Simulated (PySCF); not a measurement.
# The cost of calculations on C8H10

C8H10 (SMILES CC1C2C=CC1C=C2) has 18 atoms, and is taken here as neutral and with spin multiplicity 1. An NMR calculation at the PBE0/pcSseg-1 level (186 basis functions) needed 26 s in PySCF, on 1 thread of an Arm Neoverse V1. Every run below took under a minute.

Neighbour distances: C–C 1.32 to 1.55 Å, C–H 1.07 to 1.09 Å. NMR calculations, run with PySCF 2.14.0 (with in-house routines). Settings: density fitting. Hardware for each run: 1 thread of an Arm Neoverse V1.

| Method | Basis | Mean C shielding (ppm) | Mean H shielding (ppm) | HOMO–LUMO gap (eV) | Wall time | Notes |
| --- | --- | --- | --- | --- | --- | --- |
| PBE | pcSseg-1 (186 functions) | 77.9 | 27.45 | 4.06 | 25 s | continuum solvent, acetonitrile; also field gradients and a triplet excitation |
| PBE0 | pcSseg-1 (186 functions) | 82.4 | 27.64 | 6.10 | 26 s | also field gradients |
| WP04 | 6-31G* (132 functions) | 92.5 | 28.91 | 5.24 | 23 s | also fields on a grid |

No ratio to PBE/pcSseg-1 is drawn for PBE0/pcSseg-1 or WP04/6-31G*, since the runs differ in settings.

Times are wall-clock times, each measured once on a host shared with other jobs, which makes it rough. Results belong to these settings; their convergence is not shown here.
